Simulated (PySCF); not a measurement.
# What HF and CAM-B3LYP cost for PrNH6

PrNH6 has 8 atoms, and is taken here as neutral and with spin multiplicity 1. A run at the CAM-B3LYP level (77 basis functions) needed 4.5 s in PySCF, on 2 threads of an Arm Neoverse V1, building on an earlier run. Every run below took under ten seconds.

Neighbour distances: Pr–N 2.63 Å, Pr–H 2.12 Å, N–H 1.02 Å. Single points with forces, computed with PySCF 2.14.0. Settings: Pr lcecp-1-SVP with ECP48, H def2-SVP, N def2-SVP (77 functions); density fitting; 2 f electrons in the core, outside the multiplicity; started from an earlier run. Each one ran with 2 threads of an Arm Neoverse V1.

| Method | Energy (hartree) | HOMO–LUMO gap (eV) | Dipole (D) | Wall time |
| --- | --- | --- | --- | --- |
| HF | −90.29625 | 10.54 | 6.36 | 1.4 s |
| CAM-B3LYP | −91.06907 | 7.63 | 6.25 | 4.5 s |

No cost ratio is given, because of a start from an earlier run.

The CAM-B3LYP run was launched with `OMP_NUM_THREADS=2 python run.py`.

Each time is the wall time of a single run on a shared host, where other jobs can slow it. The results hold for the settings shown, and need not be converged.
